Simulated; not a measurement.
# The cost of calculations on C4H5BOS

C4H5BOS (SMILES OC1=CBC(S)=C1) has 12 atoms, and is taken here as neutral and with spin multiplicity 1. A run at the r²SCAN-D4/def2-SVP level (127 basis functions) finished in 6.9 s, on 2 threads of an Intel Xeon at 2.5 GHz (Skylake/Cascade Lake). Every run below took under ten seconds.

Neighbour distances include: C–S 1.74 Å, C–O 1.34 Å, C–C 1.34 to 1.47 Å, B–C 1.51 to 1.61 Å. Single points, computed with an electronic-structure code. Hardware for each run: 2 threads of an Intel Xeon at 2.5 GHz (Skylake/Cascade Lake).

| Method | Basis | Energy (hartree) | HOMO–LUMO gap (eV) | Wall time | Notes |
| --- | --- | --- | --- | --- | --- |
| r²SCAN-D4 | def2-SVP (127 functions) | −653.16787 | 1.70 | 6.9 s | no search from other starts |
| HF | STO-3G (44 functions) | −643.85282 | – | 2.0 s |  |

No cost ratio is given, since the runs differ in settings.

The r²SCAN-D4/def2-SVP run was launched with `dft run input.yaml --threads 2 --pin off --max-ram 5220MiB --events-out events.jsonl --progress --plain --runs-dir runs`.

Times are wall-clock times, each measured once on a shared host, where other jobs can slow it. The times of the program are those of a development build of December 2026. Unless noted, its times include a search for a lower state from other starts. The results hold for the settings shown, and need not be converged.
